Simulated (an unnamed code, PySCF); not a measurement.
C2H4BFO2: results and run times by method

C2H4BFO2 (SMILES FC1COBO1) has 10 atoms, and is taken here as neutral and with spin multiplicity 1. A run at the CCSD(T)/def2-SVP level (104 basis functions) finished in 9.9 s in the unnamed code, on 2 threads of an Intel Xeon at 2.7 GHz.

Neighbour distances include: C–F 1.38 Å, C–O 1.41 to 1.43 Å, B–O 1.37 to 1.38 Å, C–C 1.54 Å. Single points, computed with the unnamed code. Each run used 2 threads of an Intel Xeon at 2.7 GHz.

Method   Basis                       Energy (hartree)  Correlation energy (hartree)  Wall time  Notes
MP2      def2-TZVPP (242 functions)  −353.28447        −1.13307                      6.3 s      6 frozen orbitals
CCSD(T)  def2-SVP (104 functions)    −352.68155        −0.95294                      9.9 s      6 frozen orbitals

No cost ratio is given, since the runs differ in settings.

Another geometry was used too. Neighbour distances include: C–F 1.36 Å, C–O 1.39 to 1.42 Å, B–O 1.36 to 1.37 Å, C–C 1.53 Å. NMR calculation, computed with PySCF 2.14.0 (with in-house routines). Settings: pcSseg-1 (122 functions); density fitting; BHandHLYP. Result: mean C shielding 93.9 ppm, mean H shielding 26.90 ppm, HOMO–LUMO gap 12.05 eV.

Another geometry was used too. Neighbour distances include: C–F 1.38 Å, C–O 1.38 to 1.41 Å, B–O 1.35 to 1.37 Å, C–C 1.55 Å. Single point, run with the unnamed code. Settings: def2-SVP (104 functions); no search from other starts. r²SCAN-D4 took 1.8 s on 2 threads of an Intel Xeon at 2.7 GHz. Result: energy −353.39570 hartree.

The CCSD(T)/def2-SVP run was launched with:
    dft run input.yaml --threads 2 --pin off --max-ram 4350MiB --events-out events.jsonl --progress --plain --runs-dir runs

Times are wall-clock times, each measured once on a shared host, where other jobs can slow it. The times of the unnamed code are those of a development build of December 2026. Unless noted, its times include a search for a lower state from other starts. Results belong to these settings; their convergence is not shown here.
